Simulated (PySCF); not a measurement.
# Timings for C3H3N2: BLYP, HSE06 and more

C3H3N2 (SMILES C1=CN=C[N]1) has 8 atoms, and is taken here as neutral and with spin multiplicity 2. A run at the HSE06/def2-TZVP level (173 basis functions) finished in 17 s in PySCF, on 1 thread of an Arm Neoverse V2.

Neighbour distances: C–N 1.31 to 1.37 Å, C–C 1.47 Å, C–H 1.09 Å. Single points, run with PySCF 2.14.0 (with in-house routines). Settings: def2-TZVP (173 functions); unrestricted; density fitting. Each one ran with 1 thread of an Arm Neoverse V2.

| Method | Energy (hartree) | Dipole (D) | Wall time |
| --- | --- | --- | --- |
| BLYP-D3(BJ) | −225.58453 | 1.60 | 14 s |
| BP86-D3(BJ) | −225.65252 | 1.60 | 15 s |
| r²SCAN-D3(BJ) | −225.51927 | 1.69 | 34 s |
| HF | −224.28421 | 2.06 | 3.3 s |
| HSE06 | −225.39958 | 1.70 | 17 s |
| LC-ωPBE | −225.48198 | 1.78 | 17 s |
| PBE0-D3(BJ) | −225.38491 | 1.69 | 11 s |

With matching settings and hardware, PBE0-D3(BJ) took about 0.81 times as long as BLYP-D3(BJ). A ratio under one can come from fewer iterations or a quieter host. No ratio to BLYP-D3(BJ) is drawn for r²SCAN-D3(BJ), since the runs differ in settings. ⟨S²⟩ of the unrestricted determinant reaches 0.93, against 0.75 for a pure spin state.

Each time is the wall time of a single run on a host shared with other jobs, which makes it rough. Results belong to these settings; their convergence is not shown here.
